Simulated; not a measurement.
# AlH4SeO2: results and run times by method

AlH4SeO2 (SMILES [OH][AlH-]([OH2+])[Se]) has 8 atoms, and is taken here as neutral and with spin multiplicity 2. A run at the CCSD(T)/def2-SVP level (98 basis functions) finished in 37 s, on 2 threads of an Arm Neoverse V2.

Neighbour distances: Al–Se 2.38 Å, Al–O 1.71 to 2.01 Å, Al–H 1.59 Å, O–H 0.96 to 0.98 Å. Single points, run with an electronic-structure code. Settings: unrestricted. Each one ran with 2 threads of an Arm Neoverse V2.
- PBE0 (def2-TZVPD, 216 functions; also forces): 35 s; energy −2796.44776 hartree, dipole 3.60 D
- MP2 (def2-TZVPP, 208 functions; 16 frozen orbitals): 19 s; energy −2794.83677 hartree, correlation energy −0.82261 hartree
- CCSD(T) (def2-SVP, 98 functions; 16 frozen orbitals): 37 s; energy −2794.14055 hartree, correlation energy −0.70395 hartree

No ratio to PBE0/def2-TZVPD is drawn for MP2/def2-TZVPP or CCSD(T)/def2-SVP, since the runs differ in settings.

Another geometry was used too. Neighbour distances: Al–Se 2.35 Å, Al–O 1.65 to 1.94 Å, Al–H 1.53 Å, O–H 0.94 to 0.96 Å. Single point, computed with an electronic-structure code. Settings: def2-SVP (98 functions); unrestricted; no search from other starts. r²SCAN-D4 took 6.3 s on 2 threads of an Arm Neoverse V2. Result: energy −2796.32172 hartree.

The CCSD(T)/def2-SVP run was launched with `dft run input.yaml --threads 2 --pin off --max-ram 4350MiB --events-out events.jsonl --progress --plain --runs-dir runs`.

Times are wall-clock times, each measured once on a host shared with other jobs, which makes it rough. The program was a development build of December 2026, and later builds may differ in speed. Unless noted, its times include a search for a lower state from other starts. Results belong to these settings; their convergence is not shown here.
